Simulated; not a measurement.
# Timings for InGa2: PBE, CCSD(T) and more

InGa2 has 3 atoms, and is taken here as neutral and with spin multiplicity 2. A run at the CCSD(T)/def2-TZVPP level (146 basis functions) took 39 s, on 4 threads of an Arm Neoverse V2, building on an earlier run.

Neighbour distances: In–Ga 2.82 Å, Ga–Ga 2.47 Å. Single points, run with an electronic-structure code. Settings: unrestricted; no search from other starts; core potential; started from an earlier run. Each one ran with 4 threads of an Arm Neoverse V2.

| Method | Basis | Energy (hartree) | Correlation energy (hartree) | Dipole (D) | Wall time | Notes |
| --- | --- | --- | --- | --- | --- | --- |
| BLYP-D4 | def2-TZVP (146 functions) | −4039.96726 | – | – | 7.5 s |  |
| PBE-D4 | def2-TZVP (146 functions) | −4039.27548 | – | – | 6.5 s |  |
| r²SCAN-D4 | def2-TZVP (146 functions) | −4039.88993 | – | – | 16 s |  |
| BHLYP-D4 | def2-TZVP (146 functions) | −4039.71138 | – | – | 9.5 s |  |
| PBE0-D4 | def2-TZVP (146 functions) | −4039.33648 | – | 0.89 | 14 s | also forces |
| ωB97M-V | def2-TZVP (146 functions) | −4039.57130 | – | – | 24 s |  |
| PBE-QIDH | def2-TZVP (146 functions) | −4038.43132 | – | – | 11 s | 22 frozen orbitals |
| MP2 | def2-TZVP (146 functions) | −4036.37276 | −0.66728 | – | 4.7 s | 22 frozen orbitals |
| RPA@PBE | def2-TZVP (146 functions) | −4036.62933 | −1.00211 | – | 4.4 s | 22 frozen orbitals |
| CCSD(T) | def2-TZVPP (146 functions) | −4036.39609 | −0.69062 | – | 39 s | 22 frozen orbitals |

No ratio to PBE-D4/def2-TZVP is drawn for the higher levels, because of different settings or a start from an earlier run. ⟨S²⟩ of the unrestricted determinant reaches 1.82, against 0.75 for a pure spin state.

The CCSD(T)/def2-TZVPP run was launched with `dft run in.yaml --threads 4 --pin off --events-out ev --progress --plain --max-ram 3916MiB`.

Times are wall-clock times, each measured once on a shared host, where other jobs can slow it. The program was a development build of December 2026, and later builds may differ in speed. Results belong to these settings; their convergence is not shown here.
